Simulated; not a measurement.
# CH4BNaO at 6 levels of theory: results, times and hardware

CH4BNaO has 8 atoms, and is taken here as neutral and with spin multiplicity 1. A run at the CCSD(T)/def2-TZVPP level (181 basis functions) finished in 67 s, on 2 threads of an Arm Neoverse V2. Every run below took under five minutes.

Neighbour distances include: Na–B 2.30 Å, C–O 1.21 Å, B–C 1.59 Å, Na–H 2.17 to 2.23 Å. Single points, computed with an electronic-structure code. Settings: def2-TZVPP (181 functions). Hardware for each run: 2 threads of an Arm Neoverse V2.

| Method | Energy (hartree) | Correlation energy (hartree) | HOMO–LUMO gap (eV) | Wall time | Notes |
| --- | --- | --- | --- | --- | --- |
| PBE-D4 | −302.64234 | – | – | 2.0 s |  |
| r²SCAN-D4 | −302.82349 | – | – | 4.3 s |  |
| B3LYP-D4 | −302.96299 | – | – | 3.1 s |  |
| PBE0-D4 | −302.66485 | – | 3.46 | 3.0 s |  |
| ωB97M-V | −302.85461 | – | – | 9.5 s |  |
| CCSD(T) | −302.39528 | −0.75401 | – | 67 s | 4 frozen orbitals |

With matching settings and hardware, r²SCAN-D4 took about 2.1 times as long as PBE-D4, ωB97M-V about 4.7 times and CCSD(T) about 33 times.

The CCSD(T) run was launched with `dft run in.yaml --threads 2 --pin off --events-out ev --progress --plain --max-ram 4352MiB`.

Times are wall-clock times, each measured once on a host shared with other jobs, which makes it rough. The program was a development build of December 2026, and later builds may differ in speed. Unless noted, its times include a search for a lower state from other starts. The results hold for the settings shown, and need not be converged.
